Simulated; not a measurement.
# What PBE and PBE0 cost for BSiH3Cl2

BSiH3Cl2 has 7 atoms, and is taken here as neutral and with spin multiplicity 3, which need not be its ground state. A run at the PBE0-D4/def2-TZVP level (160 basis functions) finished in 3.0 s, on 4 threads of an Arm Neoverse V1. Every run below took under ten seconds.

Neighbour distances: B–Cl 1.76 Å, B–Si 2.03 Å, Si–H 1.50 to 1.51 Å. Single points, run with an electronic-structure code. Settings: def2-TZVP (160 functions); unrestricted; no search from other starts. Each run used 4 threads of an Arm Neoverse V1.

| Method | Energy (hartree) | Wall time | Notes |
| --- | --- | --- | --- |
| PBE-D4 | −1235.95446 | 2.1 s | started from an earlier run |
| r²SCAN-D4 | −1236.41571 | 5.5 s | started from an earlier run |
| PBE0-D4 | −1236.05636 | 3.0 s |  |

No ratio to PBE-D4 is drawn for r²SCAN-D4 or PBE0-D4, because of different settings or a start from an earlier run.

The PBE0-D4 run was launched with `dft run in.yaml --threads 4 --pin off --events-out ev --progress --plain --max-ram 3916MiB`.

Each time is the wall time of a single run on a host shared with other jobs, which makes it rough. The times of the program are those of a development build of December 2026. The results hold for the settings shown, and need not be converged.
